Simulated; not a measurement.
# How long does CCSD(T) take for C2H5ClGa?

C2H5ClGa (SMILES C[CH2][Ga][Cl]) has 9 atoms, and is taken here as neutral and with spin multiplicity 2. A run at the CCSD(T)/def2-TZVPP level (222 basis functions) needed 8.9 min, on 4 threads of an Arm Neoverse V1. Every run below took under ten minutes.

Neighbour distances: Ga–Cl 2.19 Å, Ga–C 2.03 Å, C–C 1.52 Å, C–H 1.09 to 1.10 Å. Single points, computed with an electronic-structure code. Settings: unrestricted. Each one ran with 4 threads of an Arm Neoverse V1.

| Method | Basis | Energy (hartree) | Correlation energy (hartree) | Dipole (D) | Wall time | Notes |
| --- | --- | --- | --- | --- | --- | --- |
| LDA | def2-TZVPP (222 functions) | −2459.06998 | – | – | 2.1 s |  |
| BLYP-D4 | def2-TZVPP (222 functions) | −2464.38278 | – | – | 4.0 s |  |
| B97M-V | def2-TZVPP (222 functions) | −2463.85762 | – | – | 18 s |  |
| r²SCAN-D4 | def2-TZVPP (222 functions) | −2464.25828 | – | 2.77 | 11 s | also forces |
| BHLYP-D4 | def2-TZVPP (222 functions) | −2464.27893 | – | – | 8.0 s |  |
| HSE06-D4 | def2-TZVPP (222 functions) | −2463.83600 | – | – | 7.0 s |  |
| PBE0-D4 | def2-TZVPP (222 functions) | −2463.84946 | – | – | 6.5 s |  |
| B2PLYP | def2-TZVPP (222 functions) | −2463.77336 | – | – | 9.0 s | 16 frozen orbitals |
| MP2 | def2-QZVPP (423 functions) | −2462.56414 | −1.03147 | – | 36 s | 16 frozen orbitals |
| RPA@PBE | def2-TZVPP (222 functions) | −2462.64183 | −1.22776 | – | 9.0 s | 16 frozen orbitals |
| CCSD(T) | def2-TZVPP (222 functions) | −2462.28928 | −0.81299 | – | 8.9 min | 16 frozen orbitals |

No ratio to LDA/def2-TZVPP is drawn for the higher levels, because of different settings or searches for a lower state.

The CCSD(T)/def2-TZVPP run was launched with `dft run in.yaml --threads 4 --pin off --events-out ev --progress --plain --max-ram 10444MiB`.

Each time is the wall time of a single run on a shared host, where other jobs can slow it. The times of the program are those of a development build of December 2026. Unless noted, its times include a search for a lower state from other starts. The results hold for the settings shown, and need not be converged.
